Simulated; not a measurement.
# Timings for GaBSnH2Se: PBE0, CCSD(T) and more

GaBSnH2Se has 6 atoms, and is taken here as neutral and with spin multiplicity 1. A run at the CCSD(T)/def2-SVP level (114 basis functions) took 21 s, on 2 threads of an Arm Neoverse V1.

Neighbour distances include: Sn–Se 2.54 Å, B–Sn 2.46 Å, B–Se 2.01 Å, Ga–B 2.26 Å. Single points, computed with an electronic-structure code. Settings: core potential. Hardware for each run: 2 threads of an Arm Neoverse V1.

| Method | Basis | Energy (hartree) | Correlation energy (hartree) | HOMO–LUMO gap (eV) | Dipole (D) | Wall time | Notes |
| --- | --- | --- | --- | --- | --- | --- | --- |
| PBE0 | def2-TZVPD (222 functions) | −4566.26623 | – | 3.00 | 3.02 | 14 s | also forces |
| MP2 | def2-TZVPP (205 functions) | −4563.24955 | −0.91025 | – | – | 11 s | 23 frozen orbitals |
| CCSD(T) | def2-SVP (114 functions) | −4562.42838 | −0.67048 | – | – | 21 s | 23 frozen orbitals |

No ratio to PBE0/def2-TZVPD is drawn for MP2/def2-TZVPP or CCSD(T)/def2-SVP, since the runs differ in settings.

The CCSD(T)/def2-SVP run was launched with `dft run input.yaml --threads 2 --pin off --max-ram 4350MiB --events-out events.jsonl --progress --plain --runs-dir runs`.

Times are wall-clock times, each measured once on a host shared with other jobs, which makes it rough. The program was a development build of December 2026, and later builds may differ in speed. Unless noted, its times include a search for a lower state from other starts. Results belong to these settings; their convergence is not shown here.
